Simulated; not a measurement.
# Al3BSb2: results and run times by method

The system is a crystal of composition Al3BSb2. A run at the r²SCAN level (12 atoms, 8×8×6 k mesh) needed 4.1 min, on 1 thread of an AMD EPYC 9R45 (Zen 5). Every run below took under five minutes.

Cell: 12 atoms, space group C2/m, edges of 10.261, 10.261 and 6.866 Å, angles of 92.4°, 92.4° and 23.3°, 23.84 Å³ per atom. Single points with forces, stress, bands on a path, DOS and populations, run with an electronic-structure code. Settings: an 8×8×6 k mesh; no spin polarisation. Hardware for each run: 1 thread of an AMD EPYC 9R45 (Zen 5).
- PBE (plane waves to 420 eV with PAW): 2.4 min; no gap, pressure 0.0 GPa, largest force 0.009 eV/Å
- r²SCAN (plane waves to 500 eV with PAW; also fields on a grid): 4.1 min; no gap, pressure −1.1 GPa, largest force 0.259 eV/Å

No ratio is drawn from the two times, since the runs differ in settings.

The r²SCAN run was launched with `dft run input.yaml --threads 1 --pin off --max-ram 2560MiB --backend cpu --events-out ev --progress --plain --runs-dir out`.

Each time is the wall time of a single run on a host shared with other jobs, which makes it rough. The times of the program are those of a development build of December 2026. The results hold for the settings shown, and need not be converged.
